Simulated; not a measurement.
CuBr2F2 at 2 levels of theory: results, times and hardware

CuBr2F2 has 5 atoms, and is taken here with a charge of −1 and with spin multiplicity 3, which need not be its ground state. A run at the PBE0-D4/def2-TZVPD level (242 basis functions) needed 34 s, on 4 threads of an Arm Neoverse V1, building on an earlier run. Every run below took under a minute.

Neighbour distances: Br–Br 2.86 Å, Cu–Br 2.56 Å, Cu–F 1.82 Å. Single points, computed with an electronic-structure code. Settings: def2-TZVPD (242 functions); unrestricted; no search from other starts; started from an earlier run. Each run used 4 threads of an Arm Neoverse V1.

Method   Energy (hartree)  Wall time
PBE-D4   −6987.58371       10 s
PBE0-D4  −6987.74555       34 s

No cost ratio is given, because of a start from an earlier run.

The PBE0-D4 run was launched with:
    dft run in.yaml --threads 4 --pin off --events-out ev --progress --plain --max-ram 4787MiB

Each time is the wall time of a single run on a shared host, where other jobs can slow it. The times of the program are those of a development build of December 2026. Results belong to these settings; their convergence is not shown here.
